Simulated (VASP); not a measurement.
# As at 3 levels of theory: results, times and hardware

The system is a crystal of composition As. A relaxation of cell and atoms at the r²SCAN level (1 atom, 8×8×8 k mesh) needed 6.6 min in VASP, with 1 MPI rank on an Intel Xeon 6975P-C (Granite Rapids).

Starting cell: 1 atom, space group I4/mmm, edges of 3.117 Å, angles of 122.4°, 122.4° and 85.8°, 20.56 Å³ per atom. Relaxations of cell and atoms, run with VASP 6.6.1. Settings: plane waves to 600 eV with PAW (As); an 8×8×8 k mesh; no spin polarisation. Hardware for each run: 1 MPI rank on an Intel Xeon 6975P-C (Granite Rapids).
- PBE: 54 s; relaxed volume 19.82 Å³/atom, no gap
- PBEsol: 50 s; relaxed volume 18.84 Å³/atom, no gap
- r²SCAN: 6.6 min; relaxed volume 19.87 Å³/atom, no gap

No ratio to PBE is drawn for r²SCAN, because of possibly different numbers of steps. The cell relaxes to 19.87 Å³ per atom with r²SCAN, against 19.82 with PBE. The time of r²SCAN includes a first step with PBE, which took 4.2 s. A busy host probably lengthened the run of PBE.

Each step of the r²SCAN run was launched with `mpirun -np 1 vasp_std > vasp.out`.

Times are wall-clock times, each measured once on a shared host, where other jobs can slow it. Results belong to these settings; their convergence is not shown here.
